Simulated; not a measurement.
What r²SCAN and CCSD(T) cost for C3H8OP2

C3H8OP2 (SMILES C=C[PH](=O)CP) has 14 atoms, and is taken here as neutral and with spin multiplicity 1. A run at the CCSD(T)/def2-SVP level (132 basis functions) finished in 16 s, on 4 threads of an Arm Neoverse V1. Every run below took under a minute.

Neighbour distances include: P–O 1.50 Å, C–P 1.82 to 1.88 Å, C–C 1.34 Å, P–H 1.43 Å. Single points, computed with an electronic-structure code. Each run used 4 threads of an Arm Neoverse V1.

Method   Basis                       Energy (hartree)  Correlation energy (hartree)  Wall time  Notes
MP2      def2-TZVPP (320 functions)  −875.74889        −1.04829                      8.4 s      14 frozen orbitals
CCSD(T)  def2-SVP (132 functions)    −875.15026        −0.93452                      16 s       14 frozen orbitals

No cost ratio is given, since the runs differ in settings.

Another geometry was used too. Neighbour distances include: P–O 1.46 Å, C–P 1.81 to 1.86 Å, C–C 1.32 Å, P–H 1.39 to 1.40 Å. Single point, run with an electronic-structure code. Settings: def2-SVP (132 functions); no search from other starts. r²SCAN-D4 took 1.8 s on 4 threads of an Arm Neoverse V1. Result: energy −876.51739 hartree.

The CCSD(T)/def2-SVP run was launched with:
    dft run input.yaml --threads 4 --pin off --max-ram 7830MiB --events-out events.jsonl --progress --plain --runs-dir runs

Each time is the wall time of a single run on a host shared with other jobs, which makes it rough. The program was a development build of December 2026, and later builds may differ in speed. Unless noted, its times include a search for a lower state from other starts. The results hold for the settings shown, and need not be converged.
